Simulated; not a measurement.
# What PBE and CCSD(T) cost for GeSiH5

GeSiH5 has 7 atoms, and is taken here with a charge of −1 and with spin multiplicity 1. A run at the CCSD(T)/def2-TZVPPD level (187 basis functions) took 48 s, on 2 threads of an Arm Neoverse V1. Every run below took under a minute.

Neighbour distances: Ge–Si 2.43 Å, Ge–H 1.61 Å, Si–H 1.51 Å. Single points, computed with an electronic-structure code. Settings: def2-TZVPPD (187 functions). Each one ran with 2 threads of an Arm Neoverse V1.

| Method | Energy (hartree) | Correlation energy (hartree) | HOMO–LUMO gap (eV) | Wall time | Notes |
| --- | --- | --- | --- | --- | --- |
| PBE-D4 | −2369.06069 | – | – | 2.1 s |  |
| r²SCAN-D4 | −2369.49271 | – | – | 4.3 s |  |
| B3LYP-D4 | −2369.61875 | – | – | 3.4 s |  |
| PBE0-D4 | −2369.14508 | – | 4.72 | 3.1 s |  |
| ωB97M-V | −2369.37166 | – | – | 11 s |  |
| CCSD(T) | −2367.67838 | −0.46663 | – | 48 s | 14 frozen orbitals |

At the same numerical settings on the same kind of machine, r²SCAN-D4 took about 2.1 times as long as PBE-D4, ωB97M-V about 5.1 times and CCSD(T) about 23 times.

The CCSD(T) run was launched with `dft run in.yaml --threads 2 --pin off --events-out ev --progress --plain --max-ram 4352MiB`.

Times are wall-clock times, each measured once on a shared host, where other jobs can slow it. The times of the program are those of a development build of December 2026. Unless noted, its times include a search for a lower state from other starts. The results hold for the settings shown, and need not be converged.
